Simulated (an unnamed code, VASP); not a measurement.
# The cost of calculations on U2PtC2

The system is a crystal of composition U2PtC2. A relaxation at fixed volume at the r²SCAN-D3(BJ)-ATM+U level (5 atoms, 10×10×10 k mesh) needed 87 s in the unnamed code, on 8 threads of an Arm Neoverse V2, building on an earlier run.

Starting cell: 5 atoms, space group I4/mmm, edges of 6.920 Å, angles of 149.4°, 149.4° and 43.9°, 17.15 Å³ per atom. Relaxation at fixed volume, computed with the unnamed code. Further output: populations. Settings: plane waves to 500 eV with PAW; a 10×10×10 k mesh; spin-polarised; started from an earlier run. r²SCAN-D3(BJ)-ATM+U (U = 2 eV on U) took 87 s on 8 threads of an Arm Neoverse V2. Result: no gap, net moment 3.96 μB.

The cell is the same as at the start above. Single point with forces, stress and populations, computed with VASP 6.6.1. Settings: plane waves to 600 eV with PAW (C, Pt, U); a 10×10×10 k mesh; spin-polarised; PBE+U (U = 4 eV on U). Result: no gap, pressure 0.4 GPa, largest force 0.115 eV/Å, net moment 3.96 μB.

The r²SCAN-D3(BJ)-ATM+U run was launched with `dft run input.yaml --threads 8 --pin off --max-ram 12288MiB --backend cpu --events-out ev --progress --plain --runs-dir out`.

Each time is the wall time of a single run on a shared host, where other jobs can slow it. The unnamed code was a development build of December 2026, and later builds may differ in speed. Some runs may not have reached the lowest state. Results belong to these settings; their convergence is not shown here.
